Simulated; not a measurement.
# How long does r²SCAN take for CH5AlSiSn?

CH5AlSiSn has 9 atoms, and is taken here as neutral and with spin multiplicity 1. A run at the r²SCAN-D4/def2-SVP level (101 basis functions) needed 2.3 s, on 2 threads of an Arm Neoverse V1.

Neighbour distances include: Sn–Si 2.55 Å, Al–Si 2.51 Å, Si–C 2.00 Å, Al–C 2.05 Å. Single points, run with an electronic-structure code. Hardware for each run: 2 threads of an Arm Neoverse V1.
- r²SCAN-D4 (def2-SVP, 101 functions; no search from other starts; core potential): 2.3 s; energy −787.05770 hartree
- HF (STO-3G, 55 functions): 0.48 s; energy −6528.08793 hartree

No ratio is drawn from the two times, since the runs differ in settings.

The r²SCAN-D4/def2-SVP run was launched with `dft run input.yaml --threads 2 --pin off --max-ram 4350MiB --events-out events.jsonl --progress --plain --runs-dir runs`.

Times are wall-clock times, each measured once on a host shared with other jobs, which makes it rough. The program was a development build of December 2026, and later builds may differ in speed. Unless noted, its times include a search for a lower state from other starts. The results hold for the settings shown, and need not be converged.
